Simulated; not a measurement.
How long does CCSD(T) take for SiH2O2ClF?

SiH2O2ClF (SMILES O[Si](O)(F)Cl) has 7 atoms, and is taken here as neutral and with spin multiplicity 1. A run at the CCSD(T)/def2-QZVPP level (371 basis functions) finished in 14 s, on one NVIDIA H100 GPU and 2 threads of an AMD EPYC 7R13 (Zen 3). Every run below took under a minute.

Neighbour distances: Si–Cl 2.02 Å, Si–F 1.58 Å, Si–O 1.61 to 1.62 Å, O–H 0.96 Å. Single points, computed with an electronic-structure code.

Method     Basis                       Energy (hartree)  Correlation energy (hartree)  HOMO–LUMO gap (eV)  Dipole (D)  Wall time  Hardware                                            Notes
PBE-D4     def2-TZVPP (205 functions)  −1000.97825       –                             7.25                2.12        2.8 s      2 threads, AMD EPYC 7R13 (Zen 3)                    also forces
r²SCAN-D4  def2-TZVPP (205 functions)  −1001.40294       –                             8.33                2.18        4.6 s      2 threads, AMD EPYC 7R13 (Zen 3)                    also forces
B3LYP-D4   def2-TZVPP (205 functions)  −1001.60840       –                             9.05                2.15        5.5 s      2 threads, AMD EPYC 7R13 (Zen 3)                    also forces
PBE0-D4    def2-TZVPP (205 functions)  −1001.04325       –                             9.74                –           3.2 s      2 threads, AMD EPYC 7R13 (Zen 3)
ωB97M-V    def2-TZVPP (205 functions)  −1001.46658       –                             13.59               2.16        11 s       2 threads, AMD EPYC 7R13 (Zen 3)                    also forces
B2PLYP     def2-TZVPP (205 functions)  −1001.17625       –                             –                   –           5.5 s      2 threads, AMD EPYC 7R13 (Zen 3)                    13 frozen orbitals
CCSD(T)    def2-TZVPP (205 functions)  −1000.23737       −1.08444                      –                   –           4.9 s      1 × NVIDIA H100 + 2 threads, AMD EPYC 7R13 (Zen 3)  13 frozen orbitals
CCSD(T)    def2-QZVPP (371 functions)  −1000.36464       −1.17691                      –                   –           14 s       1 × NVIDIA H100 + 2 threads, AMD EPYC 7R13 (Zen 3)  13 frozen orbitals

On like hardware and at like settings, r²SCAN-D4/def2-TZVPP took about 1.7 times as long as PBE-D4/def2-TZVPP, and ωB97M-V/def2-TZVPP about 4.0 times. No ratio to PBE-D4/def2-TZVPP is drawn for some of the others, since the runs differ in hardware or settings.

Neighbour distances at the start: Si–Cl 1.98 Å, Si–F 1.61 Å, Si–O 1.60 to 1.61 Å, O–H 0.95 Å. Geometry optimisation, run with an electronic-structure code. Settings: def2-TZVP (179 functions). PBE0-D4 took 30 s on one NVIDIA H100 GPU and 2 threads of an AMD EPYC 7R13 (Zen 3). Result: energy −1001.03989 hartree, dipole 2.19 D.

The CCSD(T)/def2-QZVPP run was launched with:
    dft run in.yaml --threads 2 --pin off --events-out ev --progress --plain --max-ram 32768MiB --backend cuda --devices 0, --max-vram 18GiB

Each time is the wall time of a single run on a shared host, where other jobs can slow it. Other jobs may have used the GPU too. The times of the program are those of a development build of December 2026. Unless noted, its times include a search for a lower state from other starts. The results hold for the settings shown, and need not be converged.
